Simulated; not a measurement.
# B18: results and run times by method

B18 has 18 atoms, and is taken here as neutral and with spin multiplicity 1. A run at the MP2/def2-SVP level (252 basis functions) needed 9.0 s, on 4 threads of an Arm Neoverse V2, building on an earlier run. Every run below took under a minute.

Neighbour distances: B–B 1.55 to 1.86 Å. Single points, run with an electronic-structure code. Settings: no search from other starts. Each run used 4 threads of an Arm Neoverse V2.

| Method | Basis | Energy (hartree) | Correlation energy (hartree) | HOMO–LUMO gap (eV) | Dipole (D) | Wall time | Notes |
| --- | --- | --- | --- | --- | --- | --- | --- |
| PBE-D4 | def2-TZVP (558 functions) | −446.52242 | – | 0.65 | 1.53 | 21 s | started from an earlier run; also forces |
| r²SCAN-D4 | def2-TZVP (558 functions) | −446.90341 | – | 0.74 | – | 30 s | started from an earlier run |
| HF | STO-3G (90 functions) | −437.93725 | – | 6.24 | – | 1.0 s |  |
| PBE0-D4 | def2-TZVP (558 functions) | −446.56581 | – | 1.82 | – | 55 s | started from an earlier run |
| MP2 | def2-SVP (252 functions) | −445.06749 | −1.62380 | – | – | 9.0 s | 18 frozen orbitals; started from an earlier run |

No ratio to PBE-D4/def2-TZVP is drawn for r²SCAN-D4/def2-TZVP, PBE0-D4/def2-TZVP or MP2/def2-SVP, since the runs differ in settings.

The MP2/def2-SVP run was launched with `dft run in.yaml --threads 4 --pin off --events-out ev --progress --plain --max-ram 6963MiB`.

Each time is the wall time of a single run on a host shared with other jobs, which makes it rough. The program was a development build of December 2026, and later builds may differ in speed. The results hold for the settings shown, and need not be converged.
